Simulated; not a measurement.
# CH4O2SSi: results and run times by method

CH4O2SSi (SMILES OC1S[SiH]1O) has 9 atoms, and is taken here as neutral and with spin multiplicity 1. A run at the CCSD(T)/def2-TZVPP level (233 basis functions) needed 99 s, on 4 threads of an Arm Neoverse V1. Every run below took under five minutes.

Neighbour distances include: Si–S 2.08 Å, C–S 1.91 Å, Si–O 1.63 Å, Si–C 1.84 Å. Single points, run with an electronic-structure code. Each run used 4 threads of an Arm Neoverse V1.

| Method | Basis | Energy (hartree) | Correlation energy (hartree) | HOMO–LUMO gap (eV) | Dipole (D) | Wall time | Notes |
| --- | --- | --- | --- | --- | --- | --- | --- |
| PBE-D4 | def2-TZVPP (233 functions) | −878.27947 | – | 5.11 | 1.56 | 2.3 s | also forces |
| r²SCAN-D4 | def2-TZVPP (233 functions) | −878.65253 | – | 5.72 | 1.59 | 4.4 s | also forces |
| B3LYP-D4 | def2-TZVPP (233 functions) | −878.84543 | – | 6.72 | 1.49 | 4.1 s | also forces |
| PBE0-D4 | def2-TZVPP (233 functions) | −878.33824 | – | 7.26 | – | 2.7 s |  |
| ωB97X-V | def2-TZVPP (233 functions) | −878.62621 | – | 11.65 | – | 7.0 s |  |
| B2PLYP | def2-TZVPP (233 functions) | −878.41855 | – | – | – | 4.6 s | 13 frozen orbitals |
| MP2 | def2-QZVPP (431 functions) | −877.57015 | −1.00948 | – | – | 17 s | 13 frozen orbitals |
| CCSD(T) | def2-TZVPP (233 functions) | −877.53671 | −1.00530 | – | – | 99 s | 13 frozen orbitals |

On like hardware and at like settings, r²SCAN-D4/def2-TZVPP took about 1.9 times as long as PBE-D4/def2-TZVPP, and B3LYP-D4/def2-TZVPP about 1.8 times. No ratio to PBE-D4/def2-TZVPP is drawn for the other higher levels, since the runs differ in settings.

The CCSD(T)/def2-TZVPP run was launched with `dft run in.yaml --threads 4 --pin off --events-out ev --progress --plain --max-ram 10444MiB`.

Times are wall-clock times, each measured once on a shared host, where other jobs can slow it. The times of the program are those of a development build of December 2026. Unless noted, its times include a search for a lower state from other starts. Results belong to these settings; their convergence is not shown here.
